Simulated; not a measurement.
What HF and r²SCAN cost for C3H8GaNSi

C3H8GaNSi has 14 atoms, and is taken here as neutral and with spin multiplicity 1. A run at the r²SCAN-D4/def2-SVP level (146 basis functions) took 11 s, on 2 threads of an AMD EPYC (Zen 3).

Neighbour distances include: Ga–Si 2.41 Å, Ga–C 2.05 to 2.22 Å, C–N 1.17 Å, C–C 1.39 Å. Single points, run with an electronic-structure code. Each one ran with 2 threads of an AMD EPYC (Zen 3).

Method     Basis                     Energy (hartree)  HOMO–LUMO gap (eV)  Wall time  Notes
r²SCAN-D4  def2-SVP (146 functions)  −2387.59955       5.42                11 s       no search from other starts
HF         STO-3G (55 functions)     −2357.05608       –                   3.3 s

No ratio is drawn from the two times, since the runs differ in settings.

The r²SCAN-D4/def2-SVP run was launched with:
    dft run input.yaml --threads 2 --pin off --max-ram 5220MiB --events-out events.jsonl --progress --plain --runs-dir runs

Times are wall-clock times, each measured once on a host shared with other jobs, which makes it rough. The times of the program are those of a development build of December 2026. Unless noted, its times include a search for a lower state from other starts. Results belong to these settings; their convergence is not shown here.
